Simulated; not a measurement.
# KTiNi4: results and run times by method

The system is a crystal of composition KTiNi4. A run at the r²SCAN level (6 atoms, 10×10×4 k mesh) took 69 s, on 1 thread of an Arm Neoverse V1.

Cell: 6 atoms, space group P4/mmm, edges of 3.382, 3.382 and 9.363 Å, angles of 90°, 17.85 Å³ per atom. Single points with forces and stress, run with an electronic-structure code. Settings: a 10×10×4 k mesh; no spin polarisation. Each one ran with 1 thread of an Arm Neoverse V1.

| Method | Basis | Gap (eV) | Pressure (GPa) | Largest force (eV/Å) | Wall time | Notes |
| --- | --- | --- | --- | --- | --- | --- |
| PBE | PAW, 420 eV | none | 0.0 | 0.000 | 1.9 min | also bands on a path, DOS, Bader charges, populations and fields on a grid |
| r²SCAN | PAW, 500 eV | none | −3.3 | 0.130 | 69 s |  |

No ratio is drawn from the two times, since the runs differ in settings.

The r²SCAN run was launched with `dft run input.yaml --threads 1 --pin off --max-ram 2560MiB --backend cpu --events-out ev --progress --plain --runs-dir out`.

Each time is the wall time of a single run on a host shared with other jobs, which makes it rough. The times of the program are those of a development build of December 2026. Results belong to these settings; their convergence is not shown here.
